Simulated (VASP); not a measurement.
Timings for Mg3MoN4: PBE and r²SCAN

The system is a crystal of composition Mg3MoN4. A run at the r²SCAN level (16 atoms, 5×5×5 k mesh) took 55 min in VASP, with 1 MPI rank on an Intel Xeon Platinum 8175M (Skylake).

Cell: 16 atoms, space group C2/m, edges of 5.836, 5.836 and 6.071 Å, angles of 90.5°, 90.5° and 75.8°, 12.53 Å³ per atom. Single points with forces, stress and field gradients, run with VASP 6.6.1. Settings: plane waves to 520 eV with PAW (Mg, Mo_sv, N); a 5×5×5 k mesh; no spin polarisation. Hardware for each run: 1 MPI rank on an Intel Xeon Platinum 8175M (Skylake).

Method  Gap (eV)  Pressure (GPa)  Largest force (eV/Å)  Wall time
PBE     1.74      −1.3            0.278                 28 min
r²SCAN  2.03      −4.7            0.451                 55 min

With matching settings and hardware, r²SCAN took about 2.0 times as long as PBE. From PBE to r²SCAN the gap goes from 1.74 to 2.03 eV. The time of r²SCAN includes a first step with PBE, which took 16 min.

Each step of the r²SCAN run was launched with:
    mpirun -np 1 vasp_std > vasp.out

Each time is the wall time of a single run on a host shared with other jobs, which makes it rough. Gaps are read on the k mesh, which can miss the band edges. Results belong to these settings; their convergence is not shown here.
